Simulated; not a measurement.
# Timings for CH4ClInO: LDA, CCSD(T) and more

CH4ClInO (SMILES [CH3][In]([OH])[Cl]) has 8 atoms, and is taken here as neutral and with spin multiplicity 1. A run at the CCSD(T)/def2-TZVPP level (210 basis functions) took 30 s, on 4 threads of an AMD EPYC 9R45 (Zen 5). Every run below took under a minute.

Neighbour distances include: In–Cl 2.33 Å, In–O 1.98 Å, In–C 2.13 Å, O–H 0.96 Å. Single points, run with an electronic-structure code. Settings: core potential. Each one ran with 4 threads of an AMD EPYC 9R45 (Zen 5).

| Method | Basis | Energy (hartree) | Correlation energy (hartree) | HOMO–LUMO gap (eV) | Dipole (D) | Wall time | Notes |
| --- | --- | --- | --- | --- | --- | --- | --- |
| LDA | def2-TZVPP (210 functions) | −763.47714 | – | 4.62 | – | 0.45 s |  |
| BLYP-D4 | def2-TZVPP (210 functions) | −766.13754 | – | 4.57 | – | 0.65 s |  |
| B97M-V | def2-TZVPP (210 functions) | −766.06848 | – | 5.16 | – | 2.5 s |  |
| r²SCAN-D4 | def2-TZVPP (210 functions) | −766.18996 | – | 5.28 | 4.54 | 1.4 s | also forces |
| HSE06-D4 | def2-TZVPP (210 functions) | −765.91561 | – | 6.14 | – | 1.1 s |  |
| PBE0-D4 | def2-TZVPP (210 functions) | −765.93074 | – | 6.91 | – | 1.0 s |  |
| r²SCANh-D4 | def2-TZVPP (210 functions) | −766.16781 | – | 6.09 | – | 1.4 s |  |
| B2PLYP | def2-TZVPP (210 functions) | −765.77990 | – | – | – | 1.7 s | 11 frozen orbitals |
| MP2 | def2-QZVPP (386 functions) | −765.06379 | −1.13883 | – | – | 4.8 s | 11 frozen orbitals |
| RPA@PBE | def2-TZVPP (210 functions) | −765.23034 | −1.38403 | – | – | 1.9 s | 11 frozen orbitals |
| CCSD(T) | def2-TZVPP (210 functions) | −764.85941 | −0.95460 | – | – | 30 s | 11 frozen orbitals |

On like hardware and at like settings, B2PLYP/def2-TZVPP took about 0.68 times as long as B97M-V/def2-TZVPP, RPA@PBE/def2-TZVPP about 0.76 times and CCSD(T)/def2-TZVPP about 12 times. A ratio under one can come from fewer iterations or a quieter host. No ratio to B97M-V/def2-TZVPP is drawn for MP2/def2-QZVPP, since the runs differ in settings.

The CCSD(T)/def2-TZVPP run was launched with `dft run in.yaml --threads 4 --pin off --events-out ev --progress --plain --max-ram 10444MiB`.

Each time is the wall time of a single run on a host shared with other jobs, which makes it rough. The times of the program are those of a development build of December 2026. Unless noted, its times include a search for a lower state from other starts. Results belong to these settings; their convergence is not shown here.
